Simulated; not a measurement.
# Timings for C4H2F3NO: HF and r²SCAN

C4H2F3NO (SMILES FC(F)(F)c1cnoc1) has 11 atoms, and is taken here as neutral and with spin multiplicity 1. A run at the r²SCAN-D4/def2-SVP level (136 basis functions) took 1.7 s, on 4 threads of an Arm Neoverse V1. Every run below took under ten seconds.

Neighbour distances include: C–F 1.34 Å, N–O 1.35 Å, C–O 1.32 Å, C–N 1.30 Å. Single points, computed with an electronic-structure code. Each one ran with 4 threads of an Arm Neoverse V1.

| Method | Basis | Energy (hartree) | Wall time | Notes |
| --- | --- | --- | --- | --- |
| r²SCAN-D4 | def2-SVP (136 functions) | −582.36723 | 1.7 s | no search from other starts |
| HF | STO-3G (47 functions) | −572.44381 | 0.20 s |  |

No cost ratio is given, since the runs differ in settings.

The r²SCAN-D4/def2-SVP run was launched with `dft run input.yaml --threads 4 --pin off --max-ram 7830MiB --events-out events.jsonl --progress --plain --runs-dir runs`.

Each time is the wall time of a single run on a shared host, where other jobs can slow it. The program was a development build of December 2026, and later builds may differ in speed. Unless noted, its times include a search for a lower state from other starts. Results belong to these settings; their convergence is not shown here.
